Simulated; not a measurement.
# Timings for C3H2OZn: HF and r²SCAN

C3H2OZn has 7 atoms, and is taken here as neutral and with spin multiplicity 1. A run at the r²SCAN-D4/def2-SVP level (97 basis functions) needed 4.5 s, on 1 thread of an Intel Xeon at 2.5 GHz (Skylake/Cascade Lake).

Neighbour distances: Zn–C 2.06 Å, C–C 1.33 to 1.71 Å, O–H 0.96 Å. No bond of normal length joins C3Zn and H2O, which come within 2.47 Å. Single points, computed with an electronic-structure code. Hardware for each run: 1 thread of an Intel Xeon at 2.5 GHz (Skylake/Cascade Lake).
- r²SCAN-D4 (def2-SVP, 97 functions; no search from other starts): 4.5 s; energy −1969.35107 hartree
- HF (STO-3G, 40 functions): 4.8 s; energy −1944.16650 hartree

No ratio is drawn from the two times, since the runs differ in settings.

The r²SCAN-D4/def2-SVP run was launched with `dft run input.yaml --threads 1 --pin off --max-ram 2610MiB --events-out events.jsonl --progress --plain --runs-dir runs`.

Times are wall-clock times, each measured once on a host shared with other jobs, which makes it rough. The program was a development build of December 2026, and later builds may differ in speed. Unless noted, its times include a search for a lower state from other starts. Results belong to these settings; their convergence is not shown here.
